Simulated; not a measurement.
# LuRuGe: results and run times by method

The system is a crystal of composition LuRuGe. A run at the r²SCAN level (12 atoms, 4×6×4 k mesh) took 57 s, on 4 threads of an Arm Neoverse V2. Every run below took under five minutes.

Cell: 12 atoms, space group Pnma, edges of 6.914, 4.346 and 7.251 Å, angles of 90°, 18.16 Å³ per atom. Single points with forces, stress and populations, run with an electronic-structure code. Settings: a 4×6×4 k mesh; no spin polarisation. Each one ran with 4 threads of an Arm Neoverse V2.
- LDA (plane waves to 420 eV with PAW): 25 s; no gap, pressure −9.4 GPa, largest force 0.168 eV/Å
- PBEsol (plane waves to 420 eV with PAW): 26 s; no gap, pressure −5.5 GPa, largest force 0.102 eV/Å
- r²SCAN (plane waves to 500 eV with PAW; also fields on a grid): 57 s; no gap, pressure −3.0 GPa, largest force 0.119 eV/Å

No ratio to LDA is drawn for r²SCAN, since the runs differ in settings.

Starting cell: 12 atoms, space group Pnma, edges of 6.871, 4.259 and 7.305 Å, angles of 90°, 17.81 Å³ per atom. Relaxation of cell and atoms, run with an electronic-structure code. Settings: plane waves to 500 eV with PAW (an earlier set); a 5×7×4 k mesh; no spin polarisation. r²SCAN took 1.8 min on 4 threads of an AMD EPYC 9R45 (Zen 5). Result: relaxed volume 17.81 Å³/atom, no gap.

The r²SCAN (single point) run was launched with `dft run input.yaml --threads 4 --pin off --max-ram 8192MiB --backend cpu --events-out ev --progress --plain --runs-dir out`.

Times are wall-clock times, each measured once on a shared host, where other jobs can slow it. The program was a development build of December 2026, and later builds may differ in speed. Results belong to these settings; their convergence is not shown here.
